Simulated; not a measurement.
What PBE and B3LYP cost for Si2H3S

Si2H3S has 6 atoms, and is taken here with a charge of +1 and with spin multiplicity 1. A geometry optimisation at the B3LYP-D4/cc-pVDZ level (69 basis functions) took 30 s, on 1 thread of an Arm Neoverse V1.

Neighbour distances at the start: Si–S 2.12 to 2.32 Å, Si–Si 2.31 Å, S–H 1.38 Å, Si–H 1.45 to 1.46 Å. Geometry optimisation, computed with an electronic-structure code. Settings: cc-pVDZ (69 functions). B3LYP-D4 took 30 s on 1 thread of an Arm Neoverse V1. Result: energy −978.71004 hartree.

Neighbour distances at the start: Si–S 2.03 to 2.22 Å, Si–Si 2.24 Å, S–H 1.36 Å, Si–H 1.47 to 1.48 Å. Geometry optimisation, run with an electronic-structure code. Settings: def2-SVP (69 functions). PBE-D4 took 16 s on 2 threads of an Arm Neoverse V2. Result: energy −977.88875 hartree.

The B3LYP-D4/cc-pVDZ run was launched with:
    dft run input.yaml --threads 1 --pin off --max-ram 2048MiB --backend cpu --events-out ev --progress --plain --runs-dir out

Each time is the wall time of a single run on a host shared with other jobs, which makes it rough. The times of the program are those of a development build of December 2026. Unless noted, its times include a search for a lower state from other starts. The results hold for the settings shown, and need not be converged.
